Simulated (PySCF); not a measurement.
# The cost of calculations on C5H12Si

C5H12Si (SMILES CC=CC(C)[SiH3]) has 18 atoms, and is taken here as neutral and with spin multiplicity 1. A run at the CAM-B3LYP/def2-TZVP level (264 basis functions) finished in 51 s in PySCF, on 1 thread of an Intel Xeon at 2.7 GHz. Every run below took under a minute.

Neighbour distances: Si–C 1.90 Å, C–C 1.34 to 1.52 Å, Si–H 1.49 to 1.50 Å, C–H 1.10 to 1.11 Å. NMR calculation, run with PySCF 2.14.0 (with in-house routines). Settings: pcSseg-1 (169 functions); density fitting; continuum solvent, chloroform. WP04 took 42 s on 1 thread of an Intel Xeon at 2.7 GHz. Result: mean C shielding 106.0 ppm, mean H shielding 29.00 ppm, HOMO–LUMO gap 6.24 eV.

The geometry is the same as above. Single point, computed with PySCF 2.14.0 (with in-house routines). Settings: def2-TZVP (264 functions); density fitting; continuum solvent, chloroform. CAM-B3LYP took 51 s on 1 thread of an Intel Xeon at 2.7 GHz. Result: energy −487.18961 hartree, HOMO–LUMO gap 9.44 eV, dipole 0.82 D.

Times are wall-clock times, each measured once on a shared host, where other jobs can slow it. The results hold for the settings shown, and need not be converged.
